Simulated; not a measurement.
# C6H5NO: results and run times by method

C6H5NO (SMILES C#CC=C(O)CC#N) has 13 atoms, and is taken here as neutral and with spin multiplicity 1. A run at the CCSD(T)/def2-SVP level (137 basis functions) finished in 15 s, on 2 threads of an Intel Xeon 6975P-C (Granite Rapids). Every run below took under a minute.

Neighbour distances include: C–O 1.35 Å, C–N 1.17 Å, C–C 1.23 to 1.51 Å, O–H 0.99 Å. Single points, run with an electronic-structure code. Each run used 2 threads of an Intel Xeon 6975P-C (Granite Rapids).

| Method | Basis | Energy (hartree) | Correlation energy (hartree) | Wall time | Notes |
| --- | --- | --- | --- | --- | --- |
| MP2 | def2-TZVPP (318 functions) | −360.83279 | −1.36058 | 9.0 s | 8 frozen orbitals |
| CCSD(T) | def2-SVP (137 functions) | −360.26149 | −1.20183 | 15 s | 8 frozen orbitals |

No ratio is drawn from the two times, since the runs differ in settings.

Another geometry was used too. Neighbour distances include: C–O 1.36 Å, C–N 1.14 Å, C–C 1.20 to 1.51 Å, O–H 0.97 Å. Single point, computed with an electronic-structure code. Settings: def2-SVP (137 functions); no search from other starts. r²SCAN-D4 took 1.4 s on 2 threads of an Intel Xeon 6975P-C (Granite Rapids). Result: energy −361.03801 hartree, HOMO–LUMO gap 4.26 eV.

The CCSD(T)/def2-SVP run was launched with `dft run input.yaml --threads 2 --pin off --max-ram 5220MiB --events-out events.jsonl --progress --plain --runs-dir runs`.

Each time is the wall time of a single run on a shared host, where other jobs can slow it. The times of the program are those of a development build of December 2026. Unless noted, its times include a search for a lower state from other starts. Results belong to these settings; their convergence is not shown here.
